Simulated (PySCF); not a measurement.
C4H6N2 at 2 levels of theory: results, times and hardware

C4H6N2 (SMILES [H]N=CC(C=C)=N[H]) has 12 atoms, and is taken here as neutral and with spin multiplicity 1. An NMR calculation at the PBE0/pcSseg-1 level (132 basis functions) needed 19 s in PySCF, on 1 thread of an Arm Neoverse N1. Every run below took under a minute.

Neighbour distances: C–N 1.23 to 1.27 Å, C–C 1.34 to 1.59 Å, N–H 1.03 to 1.04 Å, C–H 1.08 to 1.18 Å. TDDFT calculation with polarisability, computed with PySCF 2.14.0 (with in-house routines). Settings: def2-SVPD (168 functions); density fitting. ωB97X-D (5 singlets and 2 triplets) took 28 s on 1 thread of an Arm Neoverse N1. Result: lowest singlet excitation 3.68 eV, HOMO–LUMO gap 8.57 eV.

The geometry is the same as above. NMR calculation with field gradients and a triplet excitation, computed with PySCF 2.14.0 (with in-house routines). Settings: pcSseg-1 (132 functions); density fitting. PBE0 took 19 s on 1 thread of an Arm Neoverse N1. Result: mean C shielding 24.9 ppm, mean H shielding 22.43 ppm, HOMO–LUMO gap 4.94 eV.

Times are wall-clock times, each measured once on a shared host, where other jobs can slow it. The results hold for the settings shown, and need not be converged.
